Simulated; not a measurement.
# How long does HSE06 take for Cs8Ga2Sn6I24?

The system is a supercell of composition Cs8Ga2Sn6I24. A run at the HSE06 level (40 atoms, 1×1×1 shifted k mesh) took 26 s, on one NVIDIA GB200 GPU and 8 threads of an Arm Neoverse V2. Every run below took under a minute.

Cell: 40 atoms, edges of 12.314 Å, angles of 90°, 46.69 Å³ per atom. Single points with forces, populations and analysis of states, computed with an electronic-structure code. Settings: a 1×1×1 shifted k mesh; no spin polarisation; symmetry off. Each run used one NVIDIA GB200 GPU and 8 threads of an Arm Neoverse V2.

| Method | Basis | Gap (eV) | Largest force (eV/Å) | Wall time |
| --- | --- | --- | --- | --- |
| r²SCAN | PAW, 500 eV | 1.63 | 0.116 | 5.4 s |
| HSE06 | PAW, 420 eV | 2.11 | 0.166 | 26 s |

No ratio is drawn from the two times, since the runs differ in settings.

The HSE06 run was launched with `dft run in.yaml --threads 8 --pin off --max-ram 118750MiB --runs-dir r --events-out ev --progress --plain --backend cuda --devices 0, --max-vram 170GiB`.

Each time is the wall time of a single run on a host shared with other jobs, which makes it rough. Other jobs may have used the GPU too. The times of the program are those of a development build of December 2026. Gaps lie between the cell's highest filled and lowest empty level on the k mesh. Results belong to these settings; their convergence is not shown here.
